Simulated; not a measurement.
# C15H18Cl3CrO6: results and run times by method

C15H18Cl3CrO6 has 43 atoms, and is taken here with a charge of −1 and with spin multiplicity 5, which need not be its ground state. A run at the PBE0-D4/def2-TZVP level (915 basis functions) needed 18 s, on one NVIDIA H100 GPU and 2 threads of an AMD EPYC 7R13 (Zen 3). Every run below took under a minute.

Neighbour distances include: Cr–O 1.95 Å, C–Cl 1.76 Å, C–O 1.28 Å, C–C 1.42 to 1.51 Å. Single points, computed with an electronic-structure code. Settings: def2-TZVP (915 functions); unrestricted; no search from other starts; density fitting. Hardware for each run: one NVIDIA H100 GPU and 2 threads of an AMD EPYC 7R13 (Zen 3).

| Method | Energy (hartree) | Wall time | Notes |
| --- | --- | --- | --- |
| PBE-D4 | −3457.60424 | 13 s | started from an earlier run |
| B97M-V | −3458.84760 | 21 s | started from an earlier run |
| r²SCAN-D4 | −3458.92043 | 15 s | started from an earlier run |
| HF | −3450.09131 | 13 s | started from an earlier run |
| BHLYP-D4 | −3458.94145 | 22 s | started from an earlier run |
| PBE0-D4 | −3457.73179 | 18 s |  |

No ratio to PBE-D4 is drawn for the higher levels, because of different settings or a start from an earlier run. The highest filled level lies above zero in at least one run, where the extra charge is then held only by the finite basis. ⟨S²⟩ of the unrestricted determinant reaches 6.21, against 6.00 for a pure spin state.

The PBE0-D4 run was launched with `dft run in.yaml --threads 2 --pin off --events-out ev --progress --plain --max-ram 32768MiB --backend cuda --devices 0, --max-vram 18GiB`.

Times are wall-clock times, each measured once on a host shared with other jobs, which makes it rough. Other jobs may have used the GPU too. The times of the program are those of a development build of December 2026. The results hold for the settings shown, and need not be converged.
